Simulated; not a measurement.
# B2GeHBr at 2 levels of theory: results, times and hardware

B2GeHBr (SMILES [GeH][B]=BBr) has 5 atoms, and is taken here as neutral and with spin multiplicity 3, which need not be its ground state. A run at the r²SCAN-D4/def2-SVP level (97 basis functions) finished in 2.3 s, on 2 threads of an Intel Xeon 6975P-C (Granite Rapids). Every run below took under ten seconds.

Neighbour distances: B–Br 1.84 Å, B–Ge 2.00 Å, B–B 1.48 Å, Ge–H 1.61 Å. Single points, computed with an electronic-structure code. Settings: unrestricted. Hardware for each run: 2 threads of an Intel Xeon 6975P-C (Granite Rapids).
- r²SCAN-D4 (def2-SVP, 97 functions; no search from other starts): 2.3 s; energy −4700.68429 hartree
- HF (STO-3G, 47 functions): 1.3 s; energy −4645.60332 hartree

No ratio is drawn from the two times, since the runs differ in settings. ⟨S²⟩ of the unrestricted determinant reaches 2.28, against 2.00 for a pure spin state.

The r²SCAN-D4/def2-SVP run was launched with `dft run input.yaml --threads 2 --pin off --max-ram 4350MiB --events-out events.jsonl --progress --plain --runs-dir runs`.

Times are wall-clock times, each measured once on a host shared with other jobs, which makes it rough. The program was a development build of December 2026, and later builds may differ in speed. Unless noted, its times include a search for a lower state from other starts. Results belong to these settings; their convergence is not shown here.
